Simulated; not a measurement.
# What PBE and RPA@PBE cost for K2F2

K2F2 has 4 atoms, and is taken here as neutral and with spin multiplicity 3, which need not be its ground state. A run at the RPA@PBE/def2-TZVP level (128 basis functions) needed 3.0 s, on 4 threads of an Arm Neoverse V2, building on an earlier run. Every run below took under ten seconds.

Neighbour distances: K–K 4.64 Å, K–F 2.52 Å. Single points, computed with an electronic-structure code. Settings: unrestricted; no search from other starts. Each one ran with 4 threads of an Arm Neoverse V2.

| Method | Basis | Energy (hartree) | Correlation energy (hartree) | Wall time | Notes |
| --- | --- | --- | --- | --- | --- |
| LDA | def2-TZVP (128 functions) | −1394.88774 | – | 0.95 s | started from an earlier run |
| PBE-D4 | def2-TZVP (128 functions) | −1399.01150 | – | 1.8 s | started from an earlier run |
| r²SCAN-D4 | def2-TZVP (128 functions) | −1399.47426 | – | 5.5 s | started from an earlier run |
| HF | STO-3G (36 functions) | −1382.14929 | – | 0.40 s |  |
| LC-ωPBE | def2-TZVP (128 functions) | −1399.20901 | – | 6.5 s | started from an earlier run |
| r²SCAN0-D4 | def2-TZVP (128 functions) | −1399.43743 | – | 6.0 s | started from an earlier run |
| r²SCANh-D4 | def2-TZVP (128 functions) | −1399.45912 | – | 6.0 s | started from an earlier run |
| B2PLYP | def2-TZVP (128 functions) | −1399.21216 | – | 3.6 s | 12 frozen orbitals; started from an earlier run |
| MP2 | def2-TZVP (128 functions) | −1398.07265 | −0.81347 | 2.1 s | 12 frozen orbitals; started from an earlier run |
| RPA@PBE | def2-TZVP (128 functions) | −1398.51648 | −1.30618 | 3.0 s | 12 frozen orbitals; started from an earlier run |

No ratio to PBE-D4/def2-TZVP is drawn for the higher levels, because of a start from an earlier run. ⟨S²⟩ of the unrestricted determinant reaches 2.32, against 2.00 for a pure spin state.

The RPA@PBE/def2-TZVP run was launched with `dft run in.yaml --threads 4 --pin off --events-out ev --progress --plain --max-ram 3916MiB`.

Each time is the wall time of a single run on a shared host, where other jobs can slow it. The times of the program are those of a development build of December 2026. The results hold for the settings shown, and need not be converged.
